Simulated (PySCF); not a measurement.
# How long does B3LYP take for CNPb?

CNPb has 3 atoms, and is taken here with a charge of +1 and with spin multiplicity 1. A run at the B3LYP level (54 basis functions) needed 0.80 s in PySCF, on 2 threads of an Arm Neoverse V2, building on an earlier run. Every run below took under ten seconds.

Neighbour distances: Pb–C 2.24 Å, C–N 1.18 Å. Single points with forces, run with PySCF 2.14.0. Settings: Pb def2-SVP with ECP60, C def2-SVP, N def2-SVP (54 functions); density fitting; started from an earlier run. Each one ran with 2 threads of an Arm Neoverse V2.
- r²SCAN: 1.2 s; energy −285.37339 hartree, HOMO–LUMO gap 3.22 eV
- B3LYP: 0.80 s; energy −285.40935 hartree, HOMO–LUMO gap 4.39 eV
- PBE0: 0.80 s; energy −285.22854 hartree, HOMO–LUMO gap 4.93 eV
- TPSSh: 1.2 s; energy −285.28775 hartree, HOMO–LUMO gap 3.79 eV

No ratio to r²SCAN is drawn for B3LYP, PBE0 or TPSSh, because of a start from an earlier run.

The B3LYP run was launched with `OMP_NUM_THREADS=2 python run.py`.

Times are wall-clock times, each measured once on a shared host, where other jobs can slow it. The results hold for the settings shown, and need not be converged.
